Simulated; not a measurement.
# How long does r²SCAN take for CaMg3O4?

The system is a crystal of composition CaMg3O4. A run at the r²SCAN level (8 atoms, 8×8×8 k mesh) took 15 s, on 2 threads of an Arm Neoverse V2. Every run below took under a minute.

Cell: 8 atoms, space group I4/mmm, edges of 5.338 Å, angles of 131.1°, 131.1° and 71.7°, 10.58 Å³ per atom. Single points with forces, stress and bands on a path, run with an electronic-structure code. Settings: an 8×8×8 k mesh; no spin polarisation. Each run used 2 threads of an Arm Neoverse V2.
- PBE (plane waves to 420 eV with PAW): 6.2 s; gap 3.91 eV, pressure 4.2 GPa, largest force 0.037 eV/Å
- r²SCAN (plane waves to 500 eV with PAW): 15 s; gap 4.74 eV, pressure 0.0 GPa, largest force 0.002 eV/Å

No cost ratio is given, since the runs differ in settings.

The r²SCAN run was launched with `dft run input.yaml --threads 2 --pin off --max-ram 3686MiB --backend cpu --events-out ev --progress --plain --runs-dir out`.

Times are wall-clock times, each measured once on a shared host, where other jobs can slow it. The program was a development build of December 2026, and later builds may differ in speed. Gaps are read on the k mesh, which can miss the band edges. Results belong to these settings; their convergence is not shown here.
